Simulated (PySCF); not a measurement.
C3H16Si4: results and run times by method

C3H16Si4 (SMILES CCC[SiH2][SiH2][SiH2][SiH3]) has 23 atoms, and is taken here as neutral and with spin multiplicity 1. An NMR calculation at the PBE0/pcSseg-1 level (227 basis functions) took 87 s in PySCF, on 1 thread of an Arm Neoverse N1. Every run below took under five minutes.

Neighbour distances include: Si–Si 2.34 to 2.35 Å, Si–C 1.89 Å, C–C 1.52 to 1.53 Å, Si–H 1.50 Å. NMR calculations, run with PySCF 2.14.0 (with in-house routines). Settings: pcSseg-1 (227 functions); density fitting. Each run used 1 thread of an Arm Neoverse N1.

Method  Mean C shielding (ppm)  Mean H shielding (ppm)  HOMO–LUMO gap (eV)  Wall time  Notes
KT3     160.2                   28.87                   5.86                95 s
PBE0    164.9                   28.79                   7.59                87 s       continuum solvent, water

No ratio is drawn from the two times, since the runs differ in settings.

Times are wall-clock times, each measured once on a shared host, where other jobs can slow it. The results hold for the settings shown, and need not be converged.
